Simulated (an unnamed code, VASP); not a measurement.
# Ti3Re: results and run times by method

The system is a crystal of composition Ti3Re. A run at the r²SCAN-D4 level (4 atoms, 6×6×6 k mesh) took 3.8 min in VASP, with 1 MPI rank on an Intel Xeon.

Starting cell: 4 atoms, space group Pm-3m, edges of 4.021 Å, angles of 90°, 16.25 Å³ per atom. Relaxation of cell and atoms, computed with the unnamed code. Settings: plane waves to 420 eV with PAW; a 12×12×12 k mesh; no spin polarisation; PBE. Result: relaxed volume 16.26 Å³/atom, no gap.

Another cell: 4 atoms, space group Pm-3m, edges of 4.000 Å, angles of 90°, 16.00 Å³ per atom. Single point, run with VASP 6.6.1. Settings: plane waves to 660 eV with PAW (Re, Ti_sv); a 6×6×6 k mesh; no spin polarisation. r²SCAN-D4 took 3.8 min with 1 MPI rank on an Intel Xeon. Result: no gap, pressure 0.3 GPa.

The time of r²SCAN-D4 includes a first step with PBE, which took 71 s.

Each step of the r²SCAN-D4 run was launched with `mpirun -np 1 vasp_std > vasp.out`.

Each time is the wall time of a single run on a host shared with other jobs, which makes it rough. The unnamed code was a development build of December 2026. Results belong to these settings; their convergence is not shown here.
